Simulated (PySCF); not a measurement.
# The cost of calculations on C5H11FSi

C5H11FSi (SMILES CCC(F)=C(C)[SiH3]) has 18 atoms, and is taken here as neutral and with spin multiplicity 1. An NMR calculation at the PBE0/pcSseg-1 level (181 basis functions) took 24 s in PySCF, on 1 thread of an Arm Neoverse V2. Every run below took under five minutes.

Neighbour distances include: Si–C 1.89 Å, C–F 1.37 Å, C–C 1.33 to 1.53 Å, Si–H 1.46 to 1.47 Å. NMR calculations, run with PySCF 2.14.0 (with in-house routines). Settings: density fitting. Each one ran with 1 thread of an Arm Neoverse V2.
- OPBE (ANO-RCC-VDZP, 157 functions): 93 s; mean C shielding 125.4 ppm, mean H shielding 29.32 ppm, HOMO–LUMO gap 4.97 eV
- PBE0 (pcSseg-1, 181 functions; also field gradients): 24 s; mean C shielding 118.2 ppm, mean H shielding 29.32 ppm, HOMO–LUMO gap 7.06 eV

No ratio is drawn from the two times, since the runs differ in settings.

Each time is the wall time of a single run on a shared host, where other jobs can slow it. The results hold for the settings shown, and need not be converged.
